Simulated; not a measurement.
# What PBE and r²SCAN cost for NiH2Cl

The system is a crystal of composition NiH2Cl. A run at the r²SCAN level (4 atoms, 10×10×10 k mesh) took 3.8 min, on 1 thread of an Intel Xeon at 2.3 GHz.

Cell: 4 atoms, space group Amm2, edges of 4.077, 3.902 and 3.902 Å, angles of 96.2°, 90° and 90°, 15.43 Å³ per atom. Single points with forces, stress and populations, run with an electronic-structure code. Settings: a 10×10×10 k mesh; spin-polarised. Each run used 1 thread of an Intel Xeon at 2.3 GHz.
- PBE (plane waves to 420 eV with PAW; also bands on a path, DOS, Bader charges and fields on a grid): 3.9 min; no gap, pressure 0.0 GPa, largest force 0.003 eV/Å, net moment 1.00 μB
- r²SCAN (plane waves to 500 eV with PAW): 3.8 min; gap 0.50 eV, pressure −0.3 GPa, largest force 0.377 eV/Å, net moment 1.00 μB

No ratio is drawn from the two times, since the runs differ in settings.

The r²SCAN run was launched with `dft run input.yaml --threads 1 --pin off --max-ram 2560MiB --backend cpu --events-out ev --progress --plain --runs-dir out`.

Each time is the wall time of a single run on a shared host, where other jobs can slow it. The times of the program are those of a development build of December 2026. With spin, its times can include a search for a lower state. Gaps are read on the k mesh, which can miss the band edges. Some runs may not have reached the lowest state. The results hold for the settings shown, and need not be converged.
